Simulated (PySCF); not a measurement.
C3H4F3PS: results and run times by method

C3H4F3PS (SMILES C[PH](=S)C(F)=C(F)F) has 12 atoms, and is taken here as neutral and with spin multiplicity 1. An NMR calculation at the PBE0/pcSseg-1 level (170 basis functions) finished in 32 s in PySCF, on 1 thread of an Arm Neoverse N1.

Neighbour distances include: P–S 1.93 Å, C–P 1.82 to 1.84 Å, C–F 1.32 to 1.34 Å, C–C 1.33 Å. NMR calculations, run with PySCF 2.14.0 (with in-house routines). Settings: density fitting. Each run used 1 thread of an Arm Neoverse N1.

Method  Basis                     Mean C shielding (ppm)  Mean H shielding (ppm)  HOMO–LUMO gap (eV)  Wall time  Notes
PBE     cc-pVDZ (140 functions)   92.2                    28.36                   4.21                61 s
PBE0    pcSseg-1 (170 functions)  77.4                    28.36                   6.23                32 s       also field gradients

No ratio is drawn from the two times, since the runs differ in settings.

Each time is the wall time of a single run on a shared host, where other jobs can slow it. The results hold for the settings shown, and need not be converged.
